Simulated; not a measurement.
# The cost of calculations on VBr4

VBr4 has 5 atoms, and is taken here as neutral and with spin multiplicity 4, which need not be its ground state. A run at the PBE0-D4/def2-TZVPD level (276 basis functions) took 26 s, on 4 threads of an Intel Xeon 6975P-C (Granite Rapids). Every run below took under a minute.

Neighbour distances: V–Br 2.39 Å. Single points, run with an electronic-structure code. Settings: def2-TZVPD (276 functions); unrestricted; no search from other starts. Hardware for each run: 4 threads of an Intel Xeon 6975P-C (Granite Rapids).
- PBE-D4 (started from an earlier run): 13 s; energy −11239.03824 hartree
- r²SCAN-D4 (started from an earlier run): 30 s; energy −11240.71592 hartree
- PBE0-D4: 26 s; energy −11239.38434 hartree

No ratio to PBE-D4 is drawn for r²SCAN-D4 or PBE0-D4, because of different settings or a start from an earlier run.

The PBE0-D4 run was launched with `dft run in.yaml --threads 4 --pin off --events-out ev --progress --plain --max-ram 8704MiB`.

Times are wall-clock times, each measured once on a shared host, where other jobs can slow it. The program was a development build of December 2026, and later builds may differ in speed. The results hold for the settings shown, and need not be converged.
